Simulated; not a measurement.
# C6H18MoN3O: results and run times by method

C6H18MoN3O has 29 atoms, and is taken here with a charge of −1 and with spin multiplicity 1. A run at the PBE0-D4/def2-TZVP level (458 basis functions) needed 3.0 s, on one NVIDIA H100 GPU and 2 threads of an AMD EPYC 7R13 (Zen 3). Every run below took under a minute.

Neighbour distances: Mo–O 1.71 Å, Mo–N 1.96 Å, C–N 1.45 Å, C–H 1.10 to 1.11 Å. Single points, computed with an electronic-structure code. Settings: def2-TZVP (458 functions); no search from other starts; density fitting; core potential. Hardware for each run: one NVIDIA H100 GPU and 2 threads of an AMD EPYC 7R13 (Zen 3).

| Method | Energy (hartree) | HOMO–LUMO gap (eV) | Wall time | Notes |
| --- | --- | --- | --- | --- |
| PBE-D4 | −546.88691 | 0.61 | 2.8 s | started from an earlier run |
| LC-ωPBE | −547.13139 | 7.01 | 3.4 s | started from an earlier run |
| PBE0-D4 | −546.86777 | 2.50 | 3.0 s |  |

No ratio to PBE-D4 is drawn for LC-ωPBE or PBE0-D4, because of different settings or a start from an earlier run. The highest filled level lies above zero in at least one run, where the extra charge is then held only by the finite basis.

The starting geometry is the same as above. Geometry optimisation, computed with an electronic-structure code. Settings: def2-SVP (261 functions); no search from other starts; core potential. r²SCAN-D4 took 30 s on one NVIDIA H100 GPU and 2 threads of an AMD EPYC 7R13 (Zen 3). Result: energy −546.64767 hartree, HOMO–LUMO gap 1.42 eV.

The highest filled level lies above zero in at least one run, where the extra charge is then held only by the finite basis.

The PBE0-D4/def2-TZVP run was launched with `dft run in.yaml --threads 2 --pin off --events-out ev --progress --plain --max-ram 32768MiB --backend cuda --devices 0, --max-vram 18GiB`.

Each time is the wall time of a single run on a host shared with other jobs, which makes it rough. Other jobs may have used the GPU too. The times of the program are those of a development build of December 2026. Results belong to these settings; their convergence is not shown here.
